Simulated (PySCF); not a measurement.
# The cost of calculations on GaH7O2

GaH7O2 (SMILES O.O.[GaH3]) has 10 atoms, and is taken here as neutral and with spin multiplicity 1. An NMR calculation at the PBE0/pcSseg-2 level (233 basis functions) finished in 29 s in PySCF, on 1 thread of an Arm Neoverse V1. Every run below took under a minute.

Neighbour distances: Ga–H 1.57 to 1.59 Å, O–H 0.96 Å. No bond of normal length joins GaH3, H2O and H2O, which come within 2.37 Å. TDDFT calculation with polarisability, run with PySCF 2.14.0 (with in-house routines). Settings: def2-SVPD (140 functions); density fitting. CAM-B3LYP (6 singlets and 2 triplets) took 15 s on 1 thread of an Arm Neoverse V1. Result: lowest singlet excitation 6.23 eV, HOMO–LUMO gap 9.14 eV.

The geometry is the same as above. NMR calculation with field gradients, computed with PySCF 2.14.0 (with in-house routines). Settings: pcSseg-2 (233 functions); density fitting. PBE0 took 29 s on 1 thread of an Arm Neoverse V1. Result: mean H shielding 28.62 ppm, HOMO–LUMO gap 7.01 eV.

Each time is the wall time of a single run on a host shared with other jobs, which makes it rough. Results belong to these settings; their convergence is not shown here.
